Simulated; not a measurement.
# What PBE and B3LYP cost for Ga2Si4P2H16

Ga2Si4P2H16 has 24 atoms, and is taken here with a charge of +1 and with spin multiplicity 2. A run at the B3LYP-D4/def2-SVP level (252 basis functions) finished in 18 s, on 4 threads of an Arm Neoverse V2, building on an earlier run. Every run below took under a minute.

Neighbour distances: Ga–P 2.44 Å, Si–P 2.25 Å, Ga–H 1.56 Å, Si–H 1.49 Å. Single points, run with an electronic-structure code. Settings: def2-SVP (252 functions); unrestricted; no search from other starts. Each run used 4 threads of an Arm Neoverse V2.

| Method | Energy (hartree) | Wall time | Notes |
| --- | --- | --- | --- |
| PBE-D4 | −5697.18757 | 10 s | started from an earlier run |
| B3LYP-D4 | −5698.96130 | 18 s | started from an earlier run |
| PBE0-D4 | −5697.45606 | 20 s |  |

No ratio to PBE-D4 is drawn for B3LYP-D4 or PBE0-D4, because of different settings or a start from an earlier run.

The B3LYP-D4 run was launched with `dft run in.yaml --threads 4 --pin off --events-out ev --progress --plain --max-ram 6963MiB`.

Times are wall-clock times, each measured once on a host shared with other jobs, which makes it rough. The program was a development build of December 2026, and later builds may differ in speed. The results hold for the settings shown, and need not be converged.
